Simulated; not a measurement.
# Timings for Ga2H6O6: PBE, CCSD(T) and more

Ga2H6O6 has 14 atoms, and is taken here as neutral and with spin multiplicity 1. A run at the CCSD(T)/def2-SVP level (178 basis functions) took 2.8 min, on 4 threads of an Arm Neoverse V2, building on an earlier run. Every run below took under five minutes.

Neighbour distances: Ga–O 1.77 to 2.27 Å, O–O 1.43 Å, Ga–H 1.54 to 1.55 Å, O–H 0.96 to 1.08 Å. Single points, computed with an electronic-structure code. Settings: no search from other starts; started from an earlier run. Hardware for each run: 4 threads of an Arm Neoverse V2.

| Method | Basis | Energy (hartree) | Correlation energy (hartree) | HOMO–LUMO gap (eV) | Dipole (D) | Wall time | Notes |
| --- | --- | --- | --- | --- | --- | --- | --- |
| BLYP-D4 | def2-TZVP (318 functions) | −4304.90348 | – | 3.37 | – | 6.0 s |  |
| PBE-D4 | def2-TZVP (318 functions) | −4303.76509 | – | 3.39 | 5.15 | 5.5 s | also forces |
| r²SCAN-D4 | def2-TZVP (318 functions) | −4304.56990 | – | 4.09 | – | 12 s |  |
| HF | def2-TZVP (318 functions) | −4299.25478 | – | 14.11 | – | 8.5 s |  |
| PBE0-D4 | def2-TZVP (318 functions) | −4303.81684 | – | 6.41 | – | 11 s |  |
| CCSD(T) | def2-SVP (178 functions) | −4299.83838 | −1.64299 | – | – | 2.8 min | 24 frozen orbitals |

No ratio to PBE-D4/def2-TZVP is drawn for r²SCAN-D4/def2-TZVP, PBE0-D4/def2-TZVP or CCSD(T)/def2-SVP, since the runs differ in settings.

The CCSD(T)/def2-SVP run was launched with `dft run in.yaml --threads 4 --pin off --events-out ev --progress --plain --max-ram 4787MiB`.

Times are wall-clock times, each measured once on a host shared with other jobs, which makes it rough. The times of the program are those of a development build of December 2026. Results belong to these settings; their convergence is not shown here.
